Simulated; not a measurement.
How long does PBE0 take for B5N4H16?

B5N4H16 has 25 atoms, and is taken here with a charge of −1 and with spin multiplicity 3, which need not be its ground state. A run at the PBE0-D4/def2-TZVP level (375 basis functions) needed 18 s, on one NVIDIA H100 GPU and 2 threads of an AMD EPYC 7R13 (Zen 3). Every run below took under a minute.

Neighbour distances: B–N 1.57 to 1.60 Å, N–H 1.02 Å, B–H 1.23 to 1.24 Å. Single points, computed with an electronic-structure code. Settings: def2-TZVP (375 functions); unrestricted; no search from other starts. Each one ran with one NVIDIA H100 GPU and 2 threads of an AMD EPYC 7R13 (Zen 3).

Method   Energy (hartree)  Wall time  Notes
PBE-D4   −352.63184        15 s       started from an earlier run
PBE0-D4  −352.66499        18 s

No ratio is drawn from the two times, since the runs differ in settings. The highest filled level lies above zero in at least one run, where the extra charge is then held only by the finite basis. A busy host probably lengthened the runs of PBE-D4 and PBE0-D4.

The PBE0-D4 run was launched with:
    dft run in.yaml --threads 2 --pin off --events-out ev --progress --plain --max-ram 32768MiB --backend cuda --devices 0, --max-vram 18GiB

Each time is the wall time of a single run on a host shared with other jobs, which makes it rough. Other jobs may have used the GPU too. The program was a development build of December 2026, and later builds may differ in speed. The results hold for the settings shown, and need not be converged.
